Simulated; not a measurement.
# In4Sb3As: results and run times by method

The system is a periodic cell of composition In4Sb3As. A run at the HSE06 level (64 atoms, 1×1×1 shifted k mesh) needed 89 s, on one NVIDIA GB300 GPU and 8 threads of an Arm Neoverse V2.

Cell: 64 atoms, space group Cm, edges of 12.819 Å, angles of 90°, 32.92 Å³ per atom. Single point with forces, populations and analysis of states, run with an electronic-structure code. Settings: plane waves to 420 eV with PAW; a 1×1×1 shifted k mesh; no spin polarisation; symmetry off. HSE06 took 89 s on one NVIDIA GB300 GPU and 8 threads of an Arm Neoverse V2. Result: largest force 0.041 eV/Å.

At one k point in this cell, the results of HSE06 may be off.

Starting cell: 64 atoms, space group P1, edges of 12.824 Å, angles of 90°, 32.95 Å³ per atom. Relaxation of the atoms and part of the cell, run with an electronic-structure code. Further output: populations. Settings: plane waves to 420 eV with PAW; a 1×1×1 shifted k mesh; no spin polarisation; symmetry off. PBEsol took 12 s on one NVIDIA GB300 GPU and 8 threads of an Arm Neoverse V2. Result: relaxed volume 32.92 Å³/atom, gap 0.65 eV.

The HSE06 run was launched with `dft run in.yaml --threads 8 --pin off --max-ram 118750MiB --runs-dir r --events-out ev --progress --plain --backend cuda --devices 0,`.

Times are wall-clock times, each measured once on a shared host, where other jobs can slow it. Other jobs may have used the GPU too. The program was a development build of December 2026, and later builds may differ in speed. Gaps are read on the k mesh, which can miss the band edges. Results belong to these settings; their convergence is not shown here.
